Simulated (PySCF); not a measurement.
# How long does PBE0 take for C5H5FOS?

C5H5FOS (SMILES OCc1ccc(F)s1) has 13 atoms, and is taken here as neutral and with spin multiplicity 1. An NMR calculation at the PBE0/def2-SVP level (141 basis functions) took 32 s in PySCF, on 1 thread of an Arm Neoverse N1. Every run below took under a minute.

Neighbour distances include: C–S 1.73 to 1.74 Å, C–F 1.33 Å, C–O 1.41 Å, C–C 1.35 to 1.50 Å. NMR calculations, run with PySCF 2.14.0 (with in-house routines). Settings: density fitting. Each one ran with 1 thread of an Arm Neoverse N1.

| Method | Basis | Mean C shielding (ppm) | Mean H shielding (ppm) | HOMO–LUMO gap (eV) | Wall time | Notes |
| --- | --- | --- | --- | --- | --- | --- |
| BHandHLYP | ANO-RCC-VDZP (141 functions) | 66.8 | 27.21 | 8.06 | 46 s |  |
| PBE0 | def2-SVP (141 functions) | 77.4 | 27.38 | 6.25 | 32 s | also field gradients |

No ratio is drawn from the two times, since the runs differ in settings.

Times are wall-clock times, each measured once on a shared host, where other jobs can slow it. The results hold for the settings shown, and need not be converged.
